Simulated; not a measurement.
# The cost of calculations on C2H3MgSi

C2H3MgSi (SMILES [CH2][C]1[MgH][Si]1) has 7 atoms, and is taken here as neutral and with spin multiplicity 2. A run at the r²SCAN-D4/def2-SVP level (79 basis functions) needed 6.0 s, on 1 thread of an Arm Neoverse V1.

Neighbour distances include: Mg–Si 2.51 Å, Si–C 1.79 Å, Mg–C 2.23 Å, C–C 1.34 Å. Single points, run with an electronic-structure code. Settings: unrestricted. Hardware for each run: 1 thread of an Arm Neoverse V1.
- r²SCAN-D4 (def2-SVP, 79 functions; no search from other starts): 6.0 s; energy −567.14689 hartree
- HF (STO-3G, 31 functions): 0.54 s; energy −559.11313 hartree

No cost ratio is given, since the runs differ in settings. ⟨S²⟩ of the unrestricted determinant reaches 1.46, against 0.75 for a pure spin state.

The r²SCAN-D4/def2-SVP run was launched with `dft run input.yaml --threads 1 --pin off --max-ram 2610MiB --events-out events.jsonl --progress --plain --runs-dir runs`.

Times are wall-clock times, each measured once on a host shared with other jobs, which makes it rough. The program was a development build of December 2026, and later builds may differ in speed. Unless noted, its times include a search for a lower state from other starts. The results hold for the settings shown, and need not be converged.
